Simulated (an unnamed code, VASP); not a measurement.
# How long does r²SCAN take for Cu26?

The system is a supercell of composition Cu26. A relaxation of the atoms at the r²SCAN level (26 atoms, 4×4×4 k mesh) took 2.5 min in the unnamed code, on 8 threads of an AMD EPYC (Zen 3).

Starting cell: 26 atoms, edges of 7.587 Å, angles of 60°, 11.88 Å³ per atom. Relaxation of the atoms, run with the unnamed code. Further output: fields on a grid. Settings: plane waves to 500 eV with PAW; a 4×4×4 k mesh; no spin polarisation. r²SCAN took 2.5 min on 8 threads of an AMD EPYC (Zen 3). Result: no gap.

Another structure of this composition, at the start: 26 atoms, edges of 7.700 Å, angles of 60°, 12.42 Å³ per atom. Relaxation of the atoms, run with VASP 6.6.1. Settings: plane waves to 520 eV with PAW (Cu); a 4×4×4 k mesh; no spin polarisation; PBE. Result: no gap.

The r²SCAN run was launched with `dft run input.yaml --threads 8 --pin off --max-ram 20480MiB --backend cpu --events-out ev --progress --plain --runs-dir out`.

Each time is the wall time of a single run on a shared host, where other jobs can slow it. The times of the unnamed code are those of a development build of December 2026. Results belong to these settings; their convergence is not shown here.
